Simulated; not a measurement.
# Timings for Tl3Br: PBE and r²SCAN

The system is a crystal of composition Tl3Br. A run at the r²SCAN level (8 atoms, 6×6×6 k mesh) needed 45 s, on 1 thread of an Arm Neoverse V2. Every run below took under five minutes.

Starting cell: 8 atoms, space group P6_3/mmc, edges of 6.979, 6.979 and 6.270 Å, angles of 90°, 90° and 120°, 33.06 Å³ per atom. Relaxation of cell and atoms, run with an electronic-structure code. Settings: plane waves to 420 eV with PAW; a 6×6×6 k mesh; no spin polarisation. PBE took 1.8 min on 1 thread of an Arm Neoverse V1. Result: relaxed volume 33.20 Å³/atom, no gap.

Another cell: 8 atoms, space group P6_3/mmc, edges of 7.180, 7.180 and 6.449 Å, angles of 90°, 90° and 120°, 35.99 Å³ per atom. Single point with forces and stress, computed with an electronic-structure code. Settings: plane waves to 500 eV with PAW; a 6×6×6 k mesh; no spin polarisation. r²SCAN took 45 s on 1 thread of an Arm Neoverse V2. Result: no gap, pressure −2.3 GPa, largest force 0.027 eV/Å.

The r²SCAN run was launched with `dft run input.yaml --threads 1 --pin off --max-ram 2560MiB --backend cpu --events-out ev --progress --plain --runs-dir out`.

Each time is the wall time of a single run on a host shared with other jobs, which makes it rough. The program was a development build of December 2026, and later builds may differ in speed. Results belong to these settings; their convergence is not shown here.
